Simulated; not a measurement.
# How long does CCSD(T) take for C3H6O3S2?

C3H6O3S2 (SMILES CC1CSS(=O)(=O)O1) has 14 atoms, and is taken here as neutral and with spin multiplicity 1. A run at the CCSD(T)/def2-SVP level (150 basis functions) needed 42 s, on 4 threads of an Arm Neoverse V1. Every run below took under a minute.

Neighbour distances include: S–S 2.20 Å, S–O 1.46 to 1.68 Å, C–S 1.83 Å, C–O 1.44 Å. Single points, computed with an electronic-structure code. Hardware for each run: 4 threads of an Arm Neoverse V1.
- MP2 (def2-TZVPP, 354 functions; 16 frozen orbitals): 12 s; energy −1138.43997 hartree, correlation energy −1.59461 hartree
- CCSD(T) (def2-SVP, 150 functions; 16 frozen orbitals): 42 s; energy −1137.44828 hartree, correlation energy −1.35291 hartree

No ratio is drawn from the two times, since the runs differ in settings.

Another geometry was used too. Neighbour distances include: S–S 2.09 Å, S–O 1.42 to 1.60 Å, C–S 1.82 Å, C–O 1.41 Å. Single point, run with an electronic-structure code. Settings: def2-SVP (150 functions); no search from other starts. r²SCAN-D4 took 2.3 s on 4 threads of an Arm Neoverse V1. Result: energy −1139.17443 hartree.

The CCSD(T)/def2-SVP run was launched with `dft run input.yaml --threads 4 --pin off --max-ram 7830MiB --events-out events.jsonl --progress --plain --runs-dir runs`.

Each time is the wall time of a single run on a host shared with other jobs, which makes it rough. The times of the program are those of a development build of December 2026. Unless noted, its times include a search for a lower state from other starts. Results belong to these settings; their convergence is not shown here.
